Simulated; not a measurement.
# Timings for C2H6O2Sn: HF and r²SCAN

C2H6O2Sn (SMILES COC[O][SnH]) has 11 atoms, and is taken here as neutral and with spin multiplicity 1. A run at the r²SCAN-D4/def2-SVP level (112 basis functions) needed 1.8 s, on 2 threads of an Arm Neoverse V2. Every run below took under ten seconds.

Neighbour distances: Sn–O 2.09 Å, C–O 1.35 to 1.42 Å, Sn–H 1.86 Å, C–H 1.09 to 1.11 Å. Single points, computed with an electronic-structure code. Each one ran with 2 threads of an Arm Neoverse V2.
- r²SCAN-D4 (def2-SVP, 112 functions; no search from other starts; core potential): 1.8 s; energy −444.32249 hartree, HOMO–LUMO gap 2.51 eV
- HF (STO-3G, 53 functions): 0.42 s; energy −6189.23698 hartree

No cost ratio is given, since the runs differ in settings.

The r²SCAN-D4/def2-SVP run was launched with `dft run input.yaml --threads 2 --pin off --max-ram 5220MiB --events-out events.jsonl --progress --plain --runs-dir runs`.

Times are wall-clock times, each measured once on a shared host, where other jobs can slow it. The times of the program are those of a development build of December 2026. Unless noted, its times include a search for a lower state from other starts. Results belong to these settings; their convergence is not shown here.
